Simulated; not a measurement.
# The cost of calculations on GaSiH2ClF2

GaSiH2ClF2 (SMILES F[SiH2][Ga]([F])[Cl]) has 7 atoms, and is taken here as neutral and with spin multiplicity 3, which need not be its ground state. A run at the PBE0/def2-TZVPD level (241 basis functions) finished in 32 s, on 2 threads of an Intel Xeon Platinum 8259CL (Cascade Lake). Every run below took under a minute.

Neighbour distances include: Ga–Cl 2.14 Å, Ga–Si 2.39 Å, Ga–F 1.75 Å, Si–F 1.63 Å. Single point, run with an electronic-structure code. Settings: def2-TZVPD (241 functions); unrestricted. PBE0 took 32 s on 2 threads of an Intel Xeon Platinum 8259CL (Cascade Lake). Result: energy −2874.82884 hartree.

Another geometry was used too. Neighbour distances include: Ga–Cl 2.11 Å, Ga–Si 2.41 Å, Ga–F 1.80 Å, Si–F 1.61 Å. Single point, computed with an electronic-structure code. Settings: def2-SVP (106 functions); unrestricted; no search from other starts. r²SCAN-D4 took 3.3 s on 2 threads of an Intel Xeon Platinum 8259CL (Cascade Lake). Result: energy −2874.64584 hartree.

The PBE0/def2-TZVPD run was launched with `dft run input.yaml --threads 2 --pin off --max-ram 4350MiB --events-out events.jsonl --progress --plain --runs-dir runs`.

Each time is the wall time of a single run on a shared host, where other jobs can slow it. The program was a development build of December 2026, and later builds may differ in speed. Unless noted, its times include a search for a lower state from other starts. The results hold for the settings shown, and need not be converged.
